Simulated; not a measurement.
# BiCl3 at 3 levels of theory: results, times and hardware

The system is a periodic cell of composition BiCl3. A run at the PBE0 level (16 atoms, 4×4×2 k mesh) needed 4.5 min, on 6 threads of an Intel Xeon Platinum 8488C (Sapphire Rapids). Every run below took under ten minutes.

Starting cell: 16 atoms, edges of 7.670, 6.280 and 9.160 Å, angles of 90°, 27.58 Å³ per atom. Relaxations of the atoms, computed with an electronic-structure code. Further output: populations and field gradients. Settings: a 4×5×3 k mesh; no spin polarisation. Hardware for each run: 4 threads of an Arm Neoverse N1.
- PBE (plane waves to 420 eV with PAW): 2.3 min; gap 3.31 eV
- r²SCAN (plane waves to 500 eV with PAW; also fields on a grid): 6.3 min; gap 3.89 eV

No ratio is drawn from the two times, since the runs differ in settings.

Another cell: 16 atoms, space group Pnma, edges of 7.721, 6.411 and 8.944 Å, angles of 90°, 27.67 Å³ per atom. Single point with forces, stress, DOS, Bader charges, populations and fields on a grid, computed with an electronic-structure code. Settings: plane waves to 420 eV with PAW (an earlier set); a 4×4×2 k mesh; no spin polarisation. PBE0 took 4.5 min on 6 threads of an Intel Xeon Platinum 8488C (Sapphire Rapids). Result: gap 5.19 eV, pressure −0.1 GPa, largest force 0.240 eV/Å.

The PBE0 run was launched with `dft run input.yaml --threads 6 --pin off --max-ram 14336MiB --backend cpu --events-out ev --progress --plain --runs-dir out`.

Each time is the wall time of a single run on a shared host, where other jobs can slow it. The times of the program are those of a development build of December 2026. Gaps are read on the k mesh, which can miss the band edges. The results hold for the settings shown, and need not be converged.
